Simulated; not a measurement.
# How long does r²SCAN take for SbP?

The system is a crystal of composition SbP. A run at the r²SCAN level (2 atoms, 12×12×12 k mesh) finished in 2.8 min, on 1 thread of an Arm Neoverse N1.

Cell: 2 atoms, space group R3m, edges of 4.178 Å, angles of 56.7°, 23.84 Å³ per atom. Single points with forces, stress, bands on a path, DOS, Bader charges and populations, run with an electronic-structure code. Settings: a 12×12×12 k mesh; no spin polarisation. Each one ran with 1 thread of an Arm Neoverse N1.

| Method | Basis | Gap (eV) | Pressure (GPa) | Largest force (eV/Å) | Wall time | Notes |
| --- | --- | --- | --- | --- | --- | --- |
| PBE | PAW, 420 eV | none | 0.0 | 0.002 | 89 s |  |
| r²SCAN | PAW, 500 eV | none | −1.1 | 0.176 | 2.8 min | also fields on a grid |

No cost ratio is given, since the runs differ in settings.

The r²SCAN run was launched with `dft run input.yaml --threads 1 --pin off --max-ram 2560MiB --backend cpu --events-out ev --progress --plain --runs-dir out`.

Each time is the wall time of a single run on a host shared with other jobs, which makes it rough. The times of the program are those of a development build of December 2026. The results hold for the settings shown, and need not be converged.
